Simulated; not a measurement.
# Timings for GePH3: PBE, CCSD(T) and more

GePH3 has 5 atoms, and is taken here as neutral and with spin multiplicity 1. A run at the CCSD(T)/cc-pVDZ level (60 basis functions) took 13 s, on 1 thread of an Arm Neoverse V1. Every run below took under a minute.

Neighbour distances: Ge–P 2.32 Å, Ge–H 1.55 Å, P–H 1.42 Å. Single points, computed with an electronic-structure code. Settings: cc-pVDZ (60 functions); unrestricted. Each one ran with 1 thread of an Arm Neoverse V1.

| Method | Energy (hartree) | Correlation energy (hartree) | Wall time | Notes |
| --- | --- | --- | --- | --- |
| LDA | −2415.58572 | – | 7.0 s |  |
| PBE | −2419.56893 | – | 11 s |  |
| r²SCAN | −2420.01361 | – | 26 s |  |
| HF | −2417.77047 | – | 2.9 s |  |
| B3LYP | −2420.11680 | – | 10 s |  |
| PBE0 | −2419.65818 | – | 13 s |  |
| ωB97M-V | −2419.89750 | – | 44 s |  |
| B2PLYP | −2419.49043 | – | 12 s | 19 frozen orbitals |
| MP2 | −2417.94996 | −0.17950 | 4.8 s | 19 frozen orbitals |
| RPA@PBE | −2418.10897 | −0.37159 | 15 s | 19 frozen orbitals |
| CCSD(T) | −2417.99682 | −0.22635 | 13 s | 19 frozen orbitals |

No ratio to PBE is drawn for the higher levels, because of searches for a lower state. ⟨S²⟩ of the unrestricted determinant reaches 1.02, against 0.00 for a pure spin state. MP2 gives 79 % of the correlation energy of CCSD(T).

The CCSD(T) run was launched with `dft run in.yaml --threads 1 --pin off --events-out ev --progress --plain --max-ram 2393MiB`.

Each time is the wall time of a single run on a host shared with other jobs, which makes it rough. The program was a development build of December 2026, and later builds may differ in speed. Unless noted, its times include a search for a lower state from other starts. Results belong to these settings; their convergence is not shown here.
